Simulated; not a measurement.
# What PBE and PBE0 cost for Ta2Si2

Ta2Si2 has 4 atoms, and is taken here with a charge of +1 and with spin multiplicity 2. A run at the PBE0-D4/def2-TZVP level (154 basis functions) took 8.0 s, on 4 threads of an Arm Neoverse V1, building on an earlier run. Every run below took under a minute.

Neighbour distances: Ta–Ta 2.25 Å, Ta–Si 2.45 to 2.54 Å, Si–Si 2.24 Å. Single points, computed with an electronic-structure code. Settings: def2-TZVP (154 functions); unrestricted; no search from other starts; core potential; started from an earlier run. Each run used 4 threads of an Arm Neoverse V1.

| Method | Energy (hartree) | Wall time |
| --- | --- | --- |
| PBE-D4 | −692.43683 | 4.6 s |
| r²SCAN-D4 | −692.63320 | 15 s |
| PBE0-D4 | −692.36589 | 8.0 s |

No ratio to PBE-D4 is drawn for r²SCAN-D4 or PBE0-D4, because of a start from an earlier run.

The PBE0-D4 run was launched with `dft run in.yaml --threads 4 --pin off --events-out ev --progress --plain --max-ram 3916MiB`.

Each time is the wall time of a single run on a host shared with other jobs, which makes it rough. The program was a development build of December 2026, and later builds may differ in speed. The results hold for the settings shown, and need not be converged.
